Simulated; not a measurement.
# Lu4Te4: results and run times by method

The system is a slab of composition Lu4Te4. A run at the r²SCAN level (8 atoms, 8×8×1 k mesh) finished in 1.9 min, on 2 threads of an Arm Neoverse V1. Every run below took under five minutes.

Cell: 8 atoms, edges of 4.207, 4.207 and 23.925 Å, angles of 90°. Single points with forces and stress, run with an electronic-structure code. Settings: no spin polarisation. Each one ran with 2 threads of an Arm Neoverse V1.

| Method | Basis | k mesh | Gap (eV) | Largest force (eV/Å) | Wall time | Notes |
| --- | --- | --- | --- | --- | --- | --- |
| PBEsol | PAW, 420 eV | 12×12×1 | none | 0.967 | 86 s |  |
| r²SCAN | PAW, 500 eV | 8×8×1 | none | 0.951 | 1.9 min | also fields on a grid |

No cost ratio is given, since the runs differ in settings. The forces show that the atoms are well away from equilibrium.

The r²SCAN run was launched with `dft run input.yaml --threads 2 --pin off --max-ram 5632MiB --backend cpu --events-out ev --progress --plain --runs-dir out`.

Times are wall-clock times, each measured once on a shared host, where other jobs can slow it. The times of the program are those of a development build of December 2026. The results hold for the settings shown, and need not be converged.
